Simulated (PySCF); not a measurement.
# CH9GaSi2 at 10 levels of theory: results, times and hardware

CH9GaSi2 has 13 atoms, and is taken here with a charge of +1 and with spin multiplicity 2. A run at the CCSD(T)/6-31G* level (100 basis functions) took 5.9 min in PySCF, on 1 thread of an Arm Neoverse V2.

Neighbour distances: Ga–Si 2.42 Å, Ga–C 1.98 Å, Si–H 1.49 Å, C–H 1.09 to 1.10 Å. Single points, run with PySCF 2.14.0. Settings: unrestricted. Hardware for each run: 1 thread of an Arm Neoverse V2.

| Method | Basis | Energy (hartree) | Correlation energy (hartree) | Wall time | Notes |
| --- | --- | --- | --- | --- | --- |
| BLYP | 6-31G* (100 functions) | −2546.73105 | – | 89 s |  |
| PBE | 6-31G* (100 functions) | −2546.04670 | – | 79 s |  |
| M06-L | 6-31G* (100 functions) | −2546.65122 | – | 2.9 min |  |
| r²SCAN | 6-31G* (100 functions) | −2546.60865 | – | 2.9 min |  |
| HF | 3-21G (75 functions) | −2531.18542 | – | 1.5 s |  |
| B3LYP | 6-31G* (100 functions) | −2546.80642 | – | 87 s |  |
| CAM-B3LYP | 6-31G* (100 functions) | −2546.79630 | – | 1.9 min |  |
| PBE0 | 6-31G* (100 functions) | −2546.15540 | – | 80 s |  |
| B2PLYP | 6-31G* (100 functions) | −2546.00402 | – | 82 s | 20 frozen orbitals |
| CCSD(T) | 6-31G* (100 functions) | −2544.16330 | −0.57928 | 5.9 min | 20 frozen orbitals |

On like hardware and at like settings, PBE0/6-31G* took about as long as PBE/6-31G*, B2PLYP/6-31G* about as long and CCSD(T)/6-31G* about 4.5 times as long.

The CCSD(T)/6-31G* run was launched with `OMP_NUM_THREADS=1 python job.py`.

Times are wall-clock times, each measured once on a shared host, where other jobs can slow it. The results hold for the settings shown, and need not be converged.
